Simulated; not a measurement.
# Timings for ZnNH5O2: r²SCAN and PBE0

ZnNH5O2 has 9 atoms, and is taken here as neutral and with spin multiplicity 1. A geometry optimisation at the PBE0-D4/def2-SVP level (98 basis functions) finished in 36 s, on 2 threads of an Intel Xeon at 2.7 GHz. Every run below took under a minute.

Neighbour distances at the start: Zn–O 1.77 Å, Zn–N 1.90 Å, O–H 0.96 to 0.97 Å, N–H 1.02 Å. No bond of normal length joins ZnNH3O and H2O, which come within 2.31 Å. Geometry optimisation, run with an electronic-structure code. Settings: def2-SVP (98 functions). PBE0-D4 took 36 s on 2 threads of an Intel Xeon at 2.7 GHz. Result: energy −1986.74507 hartree, dipole 2.65 D.

Neighbour distances at the start: Zn–O 1.76 Å, Zn–N 1.90 Å, O–H 0.97 to 0.99 Å, N–H 1.02 Å. No bond of normal length joins ZnNH3O and H2O, which come within 2.25 Å. Geometry optimisation, computed with an electronic-structure code. Settings: def2-SVP (98 functions). r²SCAN took 14 s on 4 threads of an Arm Neoverse V2. Result: energy −1987.09551 hartree, dipole 2.61 D.

The PBE0-D4 run was launched with `dft run input.yaml --threads 2 --pin off --max-ram 3072MiB --backend cpu --events-out ev --progress --plain --runs-dir out`.

Each time is the wall time of a single run on a host shared with other jobs, which makes it rough. The times of the program are those of a development build of December 2026. Unless noted, its times include a search for a lower state from other starts. Results belong to these settings; their convergence is not shown here.
